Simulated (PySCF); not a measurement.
# What BLYP and TPSSh cost for GdNO2

GdNO2 has 4 atoms, and is taken here with a charge of +2 and with spin multiplicity 1. A run at the TPSSh level (75 basis functions) needed 3.5 s in PySCF, on 2 threads of an Intel Xeon Platinum 8488C (Sapphire Rapids), building on an earlier run. Every run below took under ten seconds.

Neighbour distances: Gd–O 2.21 Å, Gd–N 2.68 Å, N–O 1.28 Å. Single points with forces, computed with PySCF 2.14.0. Settings: Gd lcecp-1-SVP with ECP53, O def2-SVP, N def2-SVP (75 functions); density fitting; 7 f electrons in the core, outside the multiplicity; started from an earlier run. Each one ran with 2 threads of an Intel Xeon Platinum 8488C (Sapphire Rapids).

| Method | Energy (hartree) | HOMO–LUMO gap (eV) | Wall time |
| --- | --- | --- | --- |
| BLYP | −240.13933 | 2.13 | 3.1 s |
| M06-L | −240.16409 | 2.67 | 4.2 s |
| TPSS | −240.21710 | 2.40 | 4.2 s |
| TPSSh | −240.17714 | 3.40 | 3.5 s |

No ratio to BLYP is drawn for M06-L, TPSS or TPSSh, because of a start from an earlier run.

The TPSSh run was launched with `OMP_NUM_THREADS=2 python run.py`.

Each time is the wall time of a single run on a shared host, where other jobs can slow it. The results hold for the settings shown, and need not be converged.
